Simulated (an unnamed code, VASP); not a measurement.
# How long does HSE06 take for TiW?

The system is a crystal of composition TiW. A run at the HSE06 level (2 atoms, 6×6×4 k mesh) needed 16 s in the unnamed code, on one NVIDIA H100 GPU and 2 threads of an AMD EPYC 7R13 (Zen 3).

Cell: 2 atoms, space group Cmmm, edges of 2.761, 2.761 and 4.468 Å, angles of 90°, 90° and 109.5°, 16.06 Å³ per atom. Single points with forces and stress, run with the unnamed code. Settings: no spin polarisation.

| Method | Basis | k mesh | Gap (eV) | Pressure (GPa) | Wall time | Hardware | Notes |
| --- | --- | --- | --- | --- | --- | --- | --- |
| PBE | PAW, 420 eV | 6×6×4 | none | 1.9 | 1.7 s | 1 thread, Intel Xeon at 2.7 GHz |  |
| r²SCAN | PAW, 500 eV | 10×10×6 | none | −0.8 | 6.0 s | 2 threads, Arm Neoverse V1 | also fields on a grid |
| HSE06 | PAW, 420 eV | 6×6×4 | none | −0.7 | 16 s | 1 × NVIDIA H100 + 2 threads, AMD EPYC 7R13 (Zen 3) | also fields on a grid |
| PBE0 | PAW, 420 eV | 6×6×4 | none | −0.9 | 49 s | 1 × NVIDIA H100 + 2 threads, AMD EPYC 7R13 (Zen 3) |  |

No ratio to PBE is drawn for r²SCAN, HSE06 or PBE0, since the runs differ in hardware and settings.

The cell is the same as above. Single points with forces, stress and fields on a grid, computed with VASP 6.6.1. Settings: no spin polarisation.

| Method | Basis | k mesh | Gap (eV) | Pressure (GPa) |
| --- | --- | --- | --- | --- |
| PBE | PAW (Ti_sv, W_sv), 520 eV | 6×6×4 | none | 2.0 |
| r²SCAN | PAW (Ti_sv, W_sv), 550 eV | 8×8×4 | none | 0.0 |
| PBE0 | PAW (Ti_sv, W_sv), 400 eV | 6×6×4 | none | −2.1 |

The starting cell is the same as above. Relaxations of cell and atoms, computed with the unnamed code. Settings: no spin polarisation.

| Method | Basis | k mesh | Relaxed volume (Å³/atom) | Gap (eV) | Wall time | Hardware | Notes |
| --- | --- | --- | --- | --- | --- | --- | --- |
| PBE | PAW, 420 eV | 22×22×12 | 16.18 | none | 2.6 min | 1 thread, Intel Xeon at 2.7 GHz | also fields on a grid |
| r²SCAN | PAW, 500 eV | 16×16×10 | 16.01 | none | 1.8 min | 1 thread, Arm Neoverse V1 |  |

No ratio is drawn from the two times, since the runs differ in hardware and settings.

The r²SCAN (unnamed code, relaxation) run was launched with `dft run input.yaml --threads 1 --pin off --max-ram 3072MiB --backend cpu --events-out ev --progress --plain --runs-dir out`.

Each time is the wall time of a single run on a shared host, where other jobs can slow it. Other jobs may have used the GPU too. The unnamed code was a development build of December 2026, and later builds may differ in speed. Results belong to these settings; their convergence is not shown here.
